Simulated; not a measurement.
# As3: results and run times by method

As3 has 3 atoms, and is taken here as neutral and with spin multiplicity 4, which need not be its ground state. A run at the CCSD(T)/def2-SVP level (96 basis functions) took 7.5 s, on 4 threads of an Arm Neoverse V2, building on an earlier run. Every run below took under a minute.

Neighbour distances: As–As 2.34 to 2.58 Å. Single points, run with an electronic-structure code. Settings: unrestricted; no search from other starts. Each one ran with 4 threads of an Arm Neoverse V2.

| Method | Basis | Energy (hartree) | Correlation energy (hartree) | Wall time | Notes |
| --- | --- | --- | --- | --- | --- |
| BLYP-D4 | def2-TZVP (144 functions) | −6707.75307 | – | 2.3 s | started from an earlier run |
| PBE-D4 | def2-TZVP (144 functions) | −6706.59569 | – | 2.3 s | started from an earlier run |
| r²SCAN-D4 | def2-TZVP (144 functions) | −6707.56382 | – | 9.0 s | started from an earlier run |
| HF | STO-3G (54 functions) | −6627.84190 | – | 1.0 s |  |
| HSE06-D4 | def2-TZVP (144 functions) | −6706.78608 | – | 5.5 s | started from an earlier run |
| PBE0-D4 | def2-TZVP (144 functions) | −6706.77971 | – | 6.0 s | started from an earlier run |
| ωB97M-V | def2-TZVP (144 functions) | −6707.21144 | – | 21 s | started from an earlier run |
| MP2 | def2-TZVP (144 functions) | −6703.28756 | −0.69666 | 8.5 s | 27 frozen orbitals; started from an earlier run |
| RPA@PBE | def2-TZVP (144 functions) | −6703.59924 | −1.08119 | 3.3 s | 27 frozen orbitals; started from an earlier run |
| CCSD(T) | def2-SVP (96 functions) | −6702.39215 | −0.64263 | 7.5 s | 27 frozen orbitals; started from an earlier run |

No ratio to PBE-D4/def2-TZVP is drawn for the higher levels, because of different settings or a start from an earlier run.

The CCSD(T)/def2-SVP run was launched with `dft run in.yaml --threads 4 --pin off --events-out ev --progress --plain --max-ram 3916MiB`.

Times are wall-clock times, each measured once on a host shared with other jobs, which makes it rough. The times of the program are those of a development build of December 2026. Results belong to these settings; their convergence is not shown here.
